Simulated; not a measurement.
# What HF and r²SCAN cost for C5H6GeN2

C5H6GeN2 (SMILES C#Cc1nc[c]([GeH3])[nH]1) has 14 atoms, and is taken here as neutral and with spin multiplicity 1. A run at the r²SCAN-D4/def2-SVP level (160 basis functions) needed 7.8 s, on 2 threads of an Intel Xeon at 2.5 GHz (Skylake/Cascade Lake). Every run below took under ten seconds.

Neighbour distances include: Ge–C 1.92 Å, C–N 1.32 to 1.37 Å, C–C 1.20 to 1.41 Å, Ge–H 1.49 to 1.50 Å. Single points, computed with an electronic-structure code. Each run used 2 threads of an Intel Xeon at 2.5 GHz (Skylake/Cascade Lake).
- r²SCAN-D4 (def2-SVP, 160 functions; no search from other starts): 7.8 s; energy −2379.90512 hartree, HOMO–LUMO gap 4.29 eV
- HF (STO-3G, 59 functions): 2.3 s; energy −2349.66846 hartree

No cost ratio is given, since the runs differ in settings.

The r²SCAN-D4/def2-SVP run was launched with `dft run input.yaml --threads 2 --pin off --max-ram 5220MiB --events-out events.jsonl --progress --plain --runs-dir runs`.

Times are wall-clock times, each measured once on a host shared with other jobs, which makes it rough. The times of the program are those of a development build of December 2026. Unless noted, its times include a search for a lower state from other starts. Results belong to these settings; their convergence is not shown here.
